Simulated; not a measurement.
# The cost of calculations on CH2FOTe

CH2FOTe (SMILES OC(F)=[TeH+]) has 6 atoms, and is taken here with a charge of +1 and with spin multiplicity 3, which need not be its ground state. A run at the PBE0/def2-TZVPD level (194 basis functions) needed 50 s, on 1 thread of an Intel Xeon at 2.5 GHz (Skylake/Cascade Lake). Every run below took under a minute.

Neighbour distances include: C–Te 2.07 Å, C–F 1.29 Å, C–O 1.28 Å, Te–H 1.67 Å. Single point, run with an electronic-structure code. Settings: def2-TZVPD (194 functions); unrestricted; core potential. PBE0 took 50 s on 1 thread of an Intel Xeon at 2.5 GHz (Skylake/Cascade Lake). Result: energy −481.86145 hartree.

Another geometry was used too. Neighbour distances include: C–Te 2.06 Å, C–F 1.30 Å, C–O 1.25 Å, Te–H 1.63 Å. Single point, computed with an electronic-structure code. Settings: def2-SVP (78 functions); unrestricted; no search from other starts; core potential. r²SCAN-D4 took 8.7 s on 1 thread of an Intel Xeon at 2.5 GHz (Skylake/Cascade Lake). Result: energy −481.79618 hartree.

The PBE0/def2-TZVPD run was launched with `dft run input.yaml --threads 1 --pin off --max-ram 2610MiB --events-out events.jsonl --progress --plain --runs-dir runs`.

Each time is the wall time of a single run on a host shared with other jobs, which makes it rough. The program was a development build of December 2026, and later builds may differ in speed. Unless noted, its times include a search for a lower state from other starts. The results hold for the settings shown, and need not be converged.
